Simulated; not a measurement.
# The cost of calculations on CH6BFO2Si

CH6BFO2Si (SMILES CO[SiH2]B(O)F) has 12 atoms, and is taken here as neutral and with spin multiplicity 1. A run at the CCSD(T)/def2-TZVPP level (281 basis functions) finished in 6.0 min, on 4 threads of an Arm Neoverse V1.

Neighbour distances include: Si–O 1.66 Å, B–Si 2.03 Å, C–O 1.41 Å, B–F 1.33 Å. Single points, run with an electronic-structure code. Hardware for each run: 4 threads of an Arm Neoverse V1.

| Method | Basis | Energy (hartree) | Correlation energy (hartree) | HOMO–LUMO gap (eV) | Dipole (D) | Wall time | Notes |
| --- | --- | --- | --- | --- | --- | --- | --- |
| PBE-D4 | def2-TZVPP (281 functions) | −606.13617 | – | 5.46 | 2.91 | 2.9 s | also forces |
| r²SCAN-D4 | def2-TZVPP (281 functions) | −606.45317 | – | 6.06 | 3.01 | 6.0 s | also forces |
| B3LYP-D4 | def2-TZVPP (281 functions) | −606.67972 | – | 7.48 | 3.11 | 5.5 s | also forces |
| PBE0-D4 | def2-TZVPP (281 functions) | −606.17665 | – | 7.88 | – | 3.4 s |  |
| ωB97X-V | def2-TZVPP (281 functions) | −606.48746 | – | 12.49 | – | 9.5 s |  |
| B2PLYP | def2-TZVPP (281 functions) | −606.30418 | – | – | – | 7.0 s | 10 frozen orbitals |
| MP2 | def2-QZVPP (535 functions) | −605.66561 | −1.20299 | – | – | 31 s | 10 frozen orbitals |
| CCSD(T) | def2-TZVPP (281 functions) | −605.62980 | −1.19117 | – | – | 6.0 min | 10 frozen orbitals |

On like hardware and at like settings, r²SCAN-D4/def2-TZVPP took about 2.1 times as long as PBE-D4/def2-TZVPP, and B3LYP-D4/def2-TZVPP about 1.9 times. No ratio to PBE-D4/def2-TZVPP is drawn for the other higher levels, since the runs differ in settings.

The CCSD(T)/def2-TZVPP run was launched with `dft run in.yaml --threads 4 --pin off --events-out ev --progress --plain --max-ram 10444MiB`.

Times are wall-clock times, each measured once on a host shared with other jobs, which makes it rough. The times of the program are those of a development build of December 2026. Unless noted, its times include a search for a lower state from other starts. Results belong to these settings; their convergence is not shown here.
